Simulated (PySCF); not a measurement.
# The cost of calculations on C6H6O3

C6H6O3 (SMILES O=C(O)C1=COC=CC1) has 15 atoms, and is taken here as neutral and with spin multiplicity 1. An NMR calculation at the PBE0/6-31G-J level (132 basis functions) finished in 15 s in PySCF, on 1 thread of an Arm Neoverse V1. Every run below took under a minute.

Neighbour distances: C–O 1.21 to 1.37 Å, C–C 1.32 to 1.51 Å, O–H 0.97 Å, C–H 1.08 to 1.10 Å. NMR calculations, run with PySCF 2.14.0 (with in-house routines). Settings: density fitting. Hardware for each run: 1 thread of an Arm Neoverse V1.
- PBE0 (6-31G-J, 132 functions): 15 s; mean C shielding 73.3 ppm, mean H shielding 27.74 ppm, HOMO–LUMO gap 5.35 eV
- X3LYP (IGLO-II, 234 functions; continuum solvent, chloroform): 29 s; mean C shielding 63.3 ppm, mean H shielding 26.90 ppm, HOMO–LUMO gap 5.05 eV

No cost ratio is given, since the runs differ in settings.

Times are wall-clock times, each measured once on a host shared with other jobs, which makes it rough. The results hold for the settings shown, and need not be converged.
